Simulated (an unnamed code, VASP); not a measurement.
# AlBSb2: results and run times by method

The system is a crystal of composition AlBSb2. A run at the HSE06 level (4 atoms, 4×4×4 k mesh) took 46 min in VASP, with 1 MPI rank on an AMD EPYC (Zen 5).

Cell: 4 atoms, space group R3m, edges of 7.145 Å, angles of 32.8°, 23.76 Å³ per atom. Single points with forces and stress, computed with VASP 6.6.1. Settings: no spin polarisation. Hardware for each run: 1 MPI rank on an AMD EPYC (Zen 5).
- PBE (plane waves to 500 eV with PAW (Al, B, Sb); 6×6×6 mesh): 1.8 min; no gap, pressure 1.4 GPa, largest force 0.128 eV/Å
- r²SCAN (plane waves to 550 eV with PAW (Al, B, Sb); 8×8×8 mesh): 15 min; no gap, pressure 0.2 GPa, largest force 0.024 eV/Å
- HSE06 (plane waves to 420 eV with PAW (Al, B, Sb); 4×4×4 mesh): 46 min; gap 0.39 eV, pressure −1.2 GPa, largest force 0.075 eV/Å

No ratio to PBE is drawn for r²SCAN or HSE06, since the runs differ in settings. The times of r²SCAN and HSE06 include a first step with PBE, which took 3.2 min and 28 s.

Starting cell: 4 atoms, space group R3m, edges of 7.154 Å, angles of 32.7°, 23.79 Å³ per atom. Relaxation of cell and atoms, run with the unnamed code. Settings: plane waves to 500 eV with PAW; a 12×12×12 k mesh; no spin polarisation; r²SCAN. Result: relaxed volume 23.74 Å³/atom, no gap.

Each step of the HSE06 run was launched with `mpirun -np 1 vasp_std > vasp.out`.

Each time is the wall time of a single run on a host shared with other jobs, which makes it rough. Gaps are read on the k mesh, which can miss the band edges. The results hold for the settings shown, and need not be converged.
